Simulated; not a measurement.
# Timings for YSe2: LDA, r²SCAN and more

The system is a crystal of composition YSe2. A run at the r²SCAN level (3 atoms, 8×8×8 k mesh) finished in 5.2 s, on 2 threads of an Arm Neoverse V2. Every run below took under ten seconds.

Cell: 3 atoms, space group Fm-3m, edges of 4.850 Å, angles of 60°, 26.89 Å³ per atom. Single points with forces, stress and populations, computed with an electronic-structure code. Settings: an 8×8×8 k mesh; no spin polarisation. Each run used 2 threads of an Arm Neoverse V2.

| Method | Basis | Gap (eV) | Pressure (GPa) | Wall time | Notes |
| --- | --- | --- | --- | --- | --- |
| LDA | PAW, 420 eV | none | −4.5 | 2.4 s |  |
| PBEsol | PAW, 420 eV | none | −2.7 | 2.3 s |  |
| r²SCAN | PAW, 500 eV | none | −0.5 | 5.2 s | also fields on a grid |

No ratio to LDA is drawn for r²SCAN, since the runs differ in settings.

The r²SCAN run was launched with `dft run input.yaml --threads 2 --pin off --max-ram 2662MiB --backend cpu --events-out ev --progress --plain --runs-dir out`.

Times are wall-clock times, each measured once on a host shared with other jobs, which makes it rough. The program was a development build of December 2026, and later builds may differ in speed. The results hold for the settings shown, and need not be converged.
